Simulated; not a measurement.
# The cost of calculations on Zr7GeO16

The system is a periodic cell of composition Zr7GeO16. A relaxation of cell and atoms at the r²SCAN level (24 atoms, 2×4×4 k mesh) took 4.7 min, on 8 threads of an Intel Xeon Platinum 8259CL (Cascade Lake).

Starting cell: 24 atoms, space group P1, edges of 10.502, 5.035 and 5.063 Å, angles of 90°, 11.15 Å³ per atom. Relaxations of cell and atoms, computed with an electronic-structure code. Settings: a 2×4×4 k mesh; no spin polarisation.
- PBE (plane waves to 420 eV with PAW (an earlier set)): 2.0 min on 8 threads of an Intel Xeon Platinum 8488C (Sapphire Rapids); relaxed volume 11.32 Å³/atom, gap 4.06 eV
- PBEsol (plane waves to 420 eV with PAW (an earlier set)): 1.7 min on 8 threads of an Intel Xeon Platinum 8488C (Sapphire Rapids); relaxed volume 10.93 Å³/atom, gap 4.11 eV
- r²SCAN (plane waves to 500 eV with PAW (an earlier set)): 4.7 min on 8 threads of an Intel Xeon Platinum 8259CL (Cascade Lake); relaxed volume 11.10 Å³/atom, gap 4.59 eV

No ratio to PBE is drawn for r²SCAN, since the runs differ in hardware and settings.

The r²SCAN run was launched with `dft run input.yaml --threads 8 --pin off --max-ram 24576MiB --backend cpu --events-out ev --progress --plain --runs-dir out`.

Each time is the wall time of a single run on a host shared with other jobs, which makes it rough. The program was a development build of December 2026, and later builds may differ in speed. Gaps are read on the k mesh, which can miss the band edges. Results belong to these settings; their convergence is not shown here.
